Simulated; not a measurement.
# Timings for C3H10GaN: LDA, CCSD(T) and more

C3H10GaN (SMILES CC[N](C)[GaH2]) has 15 atoms, and is taken here as neutral and with spin multiplicity 1. A run at the CCSD(T)/def2-TZVPP level (312 basis functions) needed 4.3 min, on 4 threads of an Intel Xeon 6975P-C (Granite Rapids). Every run below took under five minutes.

Neighbour distances include: Ga–N 1.83 Å, C–N 1.44 Å, C–C 1.51 Å, Ga–H 1.56 Å. Single points, run with an electronic-structure code. Each one ran with 4 threads of an Intel Xeon 6975P-C (Granite Rapids).

| Method | Basis | Energy (hartree) | Correlation energy (hartree) | HOMO–LUMO gap (eV) | Dipole (D) | Wall time | Notes |
| --- | --- | --- | --- | --- | --- | --- | --- |
| LDA | def2-TZVPP (312 functions) | −2095.37483 | – | 3.56 | – | 1.1 s |  |
| BLYP-D4 | def2-TZVPP (312 functions) | −2099.99855 | – | 3.60 | – | 1.6 s |  |
| B97M-V | def2-TZVPP (312 functions) | −2099.63065 | – | 3.96 | – | 6.0 s |  |
| r²SCAN-D4 | def2-TZVPP (312 functions) | −2099.88562 | – | 4.07 | 1.13 | 3.5 s | also forces |
| HSE06-D4 | def2-TZVPP (312 functions) | −2099.53047 | – | 4.77 | – | 3.1 s |  |
| PBE0-D4 | def2-TZVPP (312 functions) | −2099.54264 | – | 5.53 | – | 2.8 s |  |
| ωB97X-V | def2-TZVPP (312 functions) | −2099.77549 | – | 9.72 | – | 6.5 s |  |
| B2PLYP | def2-TZVPP (312 functions) | −2099.47366 | – | – | – | 5.5 s | 13 frozen orbitals |
| MP2 | def2-QZVPP (617 functions) | −2098.50428 | −1.27868 | – | – | 28 s | 13 frozen orbitals |
| RPA@PBE | def2-TZVPP (312 functions) | −2098.72708 | −1.62431 | – | – | 5.5 s | 13 frozen orbitals |
| CCSD(T) | def2-TZVPP (312 functions) | −2098.24434 | −1.06797 | – | – | 4.3 min | 13 frozen orbitals |

With matching settings and hardware, B2PLYP/def2-TZVPP took about 4.8 times as long as LDA/def2-TZVPP, RPA@PBE/def2-TZVPP about 4.8 times and CCSD(T)/def2-TZVPP about 230 times. No ratio to LDA/def2-TZVPP is drawn for r²SCAN-D4/def2-TZVPP or MP2/def2-QZVPP, since the runs differ in settings.

The CCSD(T)/def2-TZVPP run was launched with `dft run in.yaml --threads 4 --pin off --events-out ev --progress --plain --max-ram 11315MiB`.

Times are wall-clock times, each measured once on a host shared with other jobs, which makes it rough. The times of the program are those of a development build of December 2026. Unless noted, its times include a search for a lower state from other starts. The results hold for the settings shown, and need not be converged.
